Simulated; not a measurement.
# B5Si at 2 levels of theory: results, times and hardware

The system is a crystal of composition B5Si. A run at the r²SCAN level (6 atoms, 12×12×4 k mesh) finished in 17 s, on 1 thread of an AMD EPYC 7R43 (Zen 3). Every run below took under five minutes.

Cell: 6 atoms, space group P-6m2, edges of 2.831, 2.831 and 7.363 Å, angles of 90°, 90° and 120°, 8.52 Å³ per atom. Single points with forces and stress, computed with an electronic-structure code. Settings: a 12×12×4 k mesh; no spin polarisation. Each one ran with 1 thread of an AMD EPYC 7R43 (Zen 3).
- PBE (plane waves to 420 eV with PAW; also bands on a path, DOS, Bader charges, populations and fields on a grid): 2.5 min; no gap, pressure 0.0 GPa, largest force 0.007 eV/Å
- r²SCAN (plane waves to 500 eV with PAW): 17 s; no gap, pressure −0.9 GPa, largest force 0.079 eV/Å

No ratio is drawn from the two times, since the runs differ in settings.

The r²SCAN run was launched with `dft run input.yaml --threads 1 --pin off --max-ram 2560MiB --backend cpu --events-out ev --progress --plain --runs-dir out`.

Each time is the wall time of a single run on a shared host, where other jobs can slow it. The program was a development build of December 2026, and later builds may differ in speed. Results belong to these settings; their convergence is not shown here.
